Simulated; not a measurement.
# BSiHF2 at 6 levels of theory: results, times and hardware

BSiHF2 has 5 atoms, and is taken here as neutral and with spin multiplicity 1. A run at the CCSD(T)/def2-TZVPP level (149 basis functions) took 28 s, on 2 threads of an Arm Neoverse V1. Every run below took under a minute.

Neighbour distances: Si–F 1.60 Å, B–Si 2.17 Å, Si–H 1.49 Å. Single points, run with an electronic-structure code. Settings: def2-TZVPP (149 functions). Each one ran with 2 threads of an Arm Neoverse V1.
- PBE-D4: 1.9 s; energy −514.31528 hartree
- r²SCAN-D4: 3.0 s; energy −514.56690 hartree
- B3LYP-D4: 2.2 s; energy −514.73036 hartree
- PBE0-D4: 2.7 s; energy −514.34761 hartree, HOMO–LUMO gap 3.25 eV
- ωB97M-V: 7.0 s; energy −514.62643 hartree
- CCSD(T) (8 frozen orbitals): 28 s; energy −513.89805 hartree, correlation energy −0.72443 hartree

On like hardware and at like settings, r²SCAN-D4 took about 1.5 times as long as PBE-D4, ωB97M-V about 3.6 times and CCSD(T) about 14 times.

The CCSD(T) run was launched with `dft run in.yaml --threads 2 --pin off --events-out ev --progress --plain --max-ram 4352MiB`.

Times are wall-clock times, each measured once on a shared host, where other jobs can slow it. The program was a development build of December 2026, and later builds may differ in speed. Unless noted, its times include a search for a lower state from other starts. The results hold for the settings shown, and need not be converged.
